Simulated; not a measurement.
# C2H3AuClN at 3 levels of theory: results, times and hardware

C2H3AuClN has 8 atoms, and is taken here with a charge of +1 and with spin multiplicity 2. A run at the PBE0-D4/def2-TZVP level (188 basis functions) took 22 s, on 4 threads of an Arm Neoverse V1, building on an earlier run. Every run below took under five minutes.

Neighbour distances: Au–Cl 2.27 Å, Au–C 1.91 Å, C–N 1.17 to 1.41 Å, C–H 1.10 Å. Single points, computed with an electronic-structure code. Settings: def2-TZVP (188 functions); unrestricted; no search from other starts; core potential; started from an earlier run. Each run used 4 threads of an Arm Neoverse V1.

| Method | Energy (hartree) | Wall time |
| --- | --- | --- |
| PBE-D4 | −728.17926 | 22 s |
| r²SCAN-D4 | −728.43333 | 64 s |
| PBE0-D4 | −728.16438 | 22 s |

No ratio to PBE-D4 is drawn for r²SCAN-D4 or PBE0-D4, because of a start from an earlier run.

The PBE0-D4 run was launched with `dft run in.yaml --threads 4 --pin off --events-out ev --progress --plain --max-ram 3916MiB`.

Each time is the wall time of a single run on a host shared with other jobs, which makes it rough. The program was a development build of December 2026, and later builds may differ in speed. The results hold for the settings shown, and need not be converged.
